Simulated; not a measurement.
Timings for MgSi15C16: PBE, HSE06 and more

The system is a supercell of composition MgSi15C16 with a charge of −1 per cell. A run at the HSE06 level (32 atoms, 1×1×1 shifted k mesh) took 27 s, on one NVIDIA H100 GPU and 2 threads of an AMD EPYC 7R13 (Zen 3), building on an earlier run.

Cell: 32 atoms, edges of 7.586 Å, angles of 109.5°, 10.50 Å³ per atom. Single points with forces, run with an electronic-structure code. Settings: a 1×1×1 shifted k mesh; spin-polarised; total moment held. Each run used one NVIDIA H100 GPU and 2 threads of an AMD EPYC 7R13 (Zen 3).

Method  Basis                         Gap (eV)  Largest force (eV/Å)  Net moment (μB)  Wall time  Notes
LDA     PAW (an earlier set), 420 eV  0.06      0.183                 1.00             6.4 s
PBE     PAW (an earlier set), 550 eV  0.11      0.025                 1.00             8.3 s
r²SCAN  PAW (an earlier set), 500 eV  0.32      0.129                 1.00             14 s
HSE06   PAW (an earlier set), 420 eV  –         0.267                 –                27 s       started from an earlier run; also populations, field gradients and analysis of states

No ratio to PBE is drawn for r²SCAN or HSE06, since the runs differ in settings. At one k point in this cell, the results of HSE06 may be off.

Times are wall-clock times, each measured once on a shared host, where other jobs can slow it. Other jobs may have used the GPU too. The times of the program are those of a development build of December 2026. With spin, its times can include a search for a lower state. Gaps lie between the cell's highest filled and lowest empty level on the k mesh. The 1×1×1 mesh is coarse, and a denser one would cost more. Results belong to these settings; their convergence is not shown here.
